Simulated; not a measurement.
# The cost of calculations on CH5ClGaN

CH5ClGaN has 9 atoms, and is taken here as neutral and with spin multiplicity 1. A run at the CCSD(T)/def2-TZVPP level (222 basis functions) needed 77 s, on 4 threads of an AMD EPYC 7B13 (Zen 3).

Neighbour distances include: Ga–Cl 2.16 Å, Ga–N 1.80 Å, Ga–C 1.95 Å, N–H 1.00 to 1.01 Å. The geometry need not be a minimum. Single points, run with an electronic-structure code. Each one ran with 4 threads of an AMD EPYC 7B13 (Zen 3).

| Method | Basis | Energy (hartree) | Correlation energy (hartree) | HOMO–LUMO gap (eV) | Wall time | Notes |
| --- | --- | --- | --- | --- | --- | --- |
| BLYP-D4 | def2-TZVPP (222 functions) | −2481.10182 | – | – | 1.4 s |  |
| PBE-D4 | def2-TZVPP (222 functions) | −2480.46634 | – | – | 1.4 s |  |
| B97M-V | def2-TZVPP (222 functions) | −2480.56943 | – | – | 4.9 s |  |
| r²SCAN-D4 | def2-TZVPP (222 functions) | −2480.97378 | – | – | 2.8 s |  |
| HF | STO-3G (42 functions) | −2449.63062 | – | – | 0.20 s |  |
| B3LYP-D4 | def2-TZVPP (222 functions) | −2481.14866 | – | – | 2.0 s |  |
| PBE0-D4 | def2-TZVPP (222 functions) | −2480.55484 | – | 7.37 | 2.2 s |  |
| ωB97M-V | def2-TZVPP (222 functions) | −2480.89307 | – | – | 5.5 s |  |
| PBE-QIDH | def2-TZVPP (222 functions) | −2480.12028 | – | – | 3.5 s | 16 frozen orbitals |
| MP2 | def2-QZVPP (423 functions) | −2479.28833 | −1.10459 | – | 16 s | 16 frozen orbitals |
| RPA@PBE | def2-TZVPP (222 functions) | −2479.36322 | −1.29723 | – | 3.9 s | 16 frozen orbitals |
| CCSD(T) | def2-TZVPP (222 functions) | −2479.00047 | −0.87450 | – | 77 s | 16 frozen orbitals |

With matching settings and hardware, PBE-QIDH/def2-TZVPP took about 2.6 times as long as PBE-D4/def2-TZVPP, RPA@PBE/def2-TZVPP about 2.8 times and CCSD(T)/def2-TZVPP about 56 times. No ratio to PBE-D4/def2-TZVPP is drawn for MP2/def2-QZVPP, since the runs differ in settings.

The CCSD(T)/def2-TZVPP run was launched with `dft run in.yaml --threads 4 --pin off --events-out ev --progress --plain --max-ram 9574MiB`.

Each time is the wall time of a single run on a shared host, where other jobs can slow it. The program was a development build of December 2026, and later builds may differ in speed. Unless noted, its times include a search for a lower state from other starts. The results hold for the settings shown, and need not be converged.
